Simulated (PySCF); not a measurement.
# Timings for C6H10FO2: PBE, ωB97X and more

C6H10FO2 (SMILES CCCC=CC([O-])(O)F) has 19 atoms, and is taken here with a charge of −1 and with spin multiplicity 1. A run at the ωB97X-D3(BJ)/ma-def2-SVP level (212 basis functions) finished in 19 s in PySCF, on 1 thread of an Arm Neoverse V1.

Neighbour distances include: C–F 1.56 Å, C–O 1.25 to 1.43 Å, C–C 1.33 to 1.53 Å, O–H 0.97 Å. Single points, run with PySCF 2.14.0 (with in-house routines). Settings: density fitting. Each one ran with 1 thread of an Arm Neoverse V1.

| Method | Basis | Energy (hartree) | HOMO–LUMO gap (eV) | Wall time | Notes |
| --- | --- | --- | --- | --- | --- |
| PBE-D3(BJ) | def2-SVPD (269 functions) | −484.22154 | 4.61 | 21 s | continuum solvent, N,N-dimethylformamide |
| M06-L | aug-cc-pVDZ (297 functions) | −485.08032 | 4.95 | 64 s | continuum solvent, benzonitrile |
| ωB97X-D3(BJ) | ma-def2-SVP (212 functions) | −484.81350 | 8.75 | 19 s |  |

No ratio to PBE-D3(BJ)/def2-SVPD is drawn for M06-L/aug-cc-pVDZ or ωB97X-D3(BJ)/ma-def2-SVP, since the runs differ in settings.

Times are wall-clock times, each measured once on a host shared with other jobs, which makes it rough. The results hold for the settings shown, and need not be converged.
